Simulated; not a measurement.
# Timings for CH2AlN: r²SCAN and PBE0

CH2AlN (SMILES [C-]#[N+][AlH2]) has 5 atoms, and is taken here as neutral and with spin multiplicity 3, which need not be its ground state. A run at the PBE0/def2-TZVPD level (135 basis functions) took 18 s, on 1 thread of an AMD EPYC (Zen 3). Every run below took under a minute.

Neighbour distances: Al–N 1.83 Å, C–N 1.19 Å, Al–H 1.58 Å. Single point, run with an electronic-structure code. Settings: def2-TZVPD (135 functions); unrestricted. PBE0 took 18 s on 1 thread of an AMD EPYC (Zen 3). Result: energy −336.10836 hartree.

Another geometry was used too. Neighbour distances: Al–N 1.81 Å, C–N 1.18 Å, Al–H 1.54 Å. Single point, run with an electronic-structure code. Settings: def2-SVP (56 functions); unrestricted; no search from other starts. r²SCAN-D4 took 4.8 s on 1 thread of an AMD EPYC (Zen 3). Result: energy −336.07093 hartree.

The PBE0/def2-TZVPD run was launched with `dft run input.yaml --threads 1 --pin off --max-ram 2610MiB --events-out events.jsonl --progress --plain --runs-dir runs`.

Times are wall-clock times, each measured once on a host shared with other jobs, which makes it rough. The times of the program are those of a development build of December 2026. Unless noted, its times include a search for a lower state from other starts. The results hold for the settings shown, and need not be converged.
